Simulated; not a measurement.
# The cost of calculations on CH6FNSSi

CH6FNSSi has 11 atoms, and is taken here with a charge of +1 and with spin multiplicity 2. A run at the CCSD(T)/cc-pVDZ level (108 basis functions) took 4.9 min, on 1 thread of an Arm Neoverse V1.

Neighbour distances include: C–S 1.83 Å, Si–C 1.91 Å, C–F 1.42 Å, C–N 1.40 Å. Single points, run with an electronic-structure code. Settings: unrestricted. Each run used 1 thread of an Arm Neoverse V1.

| Method | Basis | Energy (hartree) | Correlation energy (hartree) | Wall time | Notes |
| --- | --- | --- | --- | --- | --- |
| PBE | cc-pVDZ (108 functions) | −883.11522 | – | 26 s |  |
| SVWN5 | cc-pVDZ (108 functions) | −879.65538 | – | 16 s |  |
| HF | cc-pVDZ (108 functions) | −881.38522 | – | 13 s |  |
| B3LYP | 6-31G* (95 functions) | −883.62760 | – | 29 s |  |
| MP2 | cc-pVDZ (108 functions) | −882.09206 | −0.70684 | 14 s | 13 frozen orbitals |
| CCSD(T) | cc-pVDZ (108 functions) | −882.17471 | −0.78949 | 4.9 min | 13 frozen orbitals |

No ratio to PBE/cc-pVDZ is drawn for B3LYP/6-31G*, MP2/cc-pVDZ or CCSD(T)/cc-pVDZ, because of different settings or searches for a lower state. MP2/cc-pVDZ gives 90 % of the correlation energy of CCSD(T)/cc-pVDZ.

The CCSD(T)/cc-pVDZ run was launched with `dft run input.yaml --threads 1 --pin off --max-ram 2610MiB --events-out events.jsonl --progress --plain --runs-dir runs`.

Each time is the wall time of a single run on a host shared with other jobs, which makes it rough. The program was a development build of December 2026, and later builds may differ in speed. Unless noted, its times include a search for a lower state from other starts. The results hold for the settings shown, and need not be converged.
